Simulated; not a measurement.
# CBClF2: results and run times by method

CBClF2 (SMILES F[B-](F)=[C+]Cl) has 5 atoms, and is taken here as neutral and with spin multiplicity 3, which need not be its ground state. A run at the CCSD(T)/def2-TZVP level (161 basis functions) finished in 58 s, on 2 threads of an Intel Xeon 6975P-C (Granite Rapids).

Neighbour distances: C–Cl 1.66 Å, B–F 1.32 to 1.33 Å, B–C 1.52 Å. Single points, run with an electronic-structure code. Settings: unrestricted. Each one ran with 2 threads of an Intel Xeon 6975P-C (Granite Rapids).
- PBE0 (def2-TZVPD, 200 functions; also forces): 3.6 s; energy −722.56202 hartree, dipole 1.29 D
- CCSD(T) (def2-TZVP, 161 functions; 9 frozen orbitals): 58 s; energy −722.03858 hartree, correlation energy −0.93120 hartree

No cost ratio is given, since the runs differ in settings.

The CCSD(T)/def2-TZVP run was launched with `dft run input.yaml --threads 2 --pin off --max-ram 4350MiB --events-out events.jsonl --progress --plain --runs-dir runs`.

Each time is the wall time of a single run on a shared host, where other jobs can slow it. The times of the program are those of a development build of December 2026. Unless noted, its times include a search for a lower state from other starts. The results hold for the settings shown, and need not be converged.
